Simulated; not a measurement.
# What PBE and PBE0 cost for C2H8MnN2O4S2

C2H8MnN2O4S2 has 19 atoms, and is taken here with a charge of +2 and with spin multiplicity 2. A run at the PBE0-D4/def2-TZVP level (415 basis functions) needed 10 s, on one NVIDIA H100 GPU and 2 threads of an AMD EPYC 7R13 (Zen 3).

Neighbour distances include: Mn–O 2.01 to 2.09 Å, Mn–N 1.84 to 1.85 Å, C–S 1.58 Å, C–N 1.22 Å. Single points, computed with an electronic-structure code. Settings: def2-TZVP (415 functions); unrestricted; no search from other starts; density fitting. Each run used one NVIDIA H100 GPU and 2 threads of an AMD EPYC 7R13 (Zen 3).

| Method | Energy (hartree) | Wall time | Notes |
| --- | --- | --- | --- |
| PBE-D4 | −2437.45310 | 7.5 s | started from an earlier run |
| B97M-V | −2437.93695 | 12 s | started from an earlier run |
| r²SCAN-D4 | −2438.21133 | 9.0 s | started from an earlier run |
| HF | −2433.23815 | 5.5 s | started from an earlier run |
| BHLYP-D4 | −2438.16761 | 8.1 s | started from an earlier run |
| PBE0-D4 | −2437.45801 | 10 s |  |

No ratio to PBE-D4 is drawn for the higher levels, because of different settings or a start from an earlier run. ⟨S²⟩ of the unrestricted determinant reaches 2.34, against 0.75 for a pure spin state.

The PBE0-D4 run was launched with `dft run in.yaml --threads 2 --pin off --events-out ev --progress --plain --max-ram 22528MiB --backend cuda --devices 0, --max-vram 18GiB`.

Each time is the wall time of a single run on a shared host, where other jobs can slow it. Other jobs may have used the GPU too. The program was a development build of December 2026, and later builds may differ in speed. The results hold for the settings shown, and need not be converged.
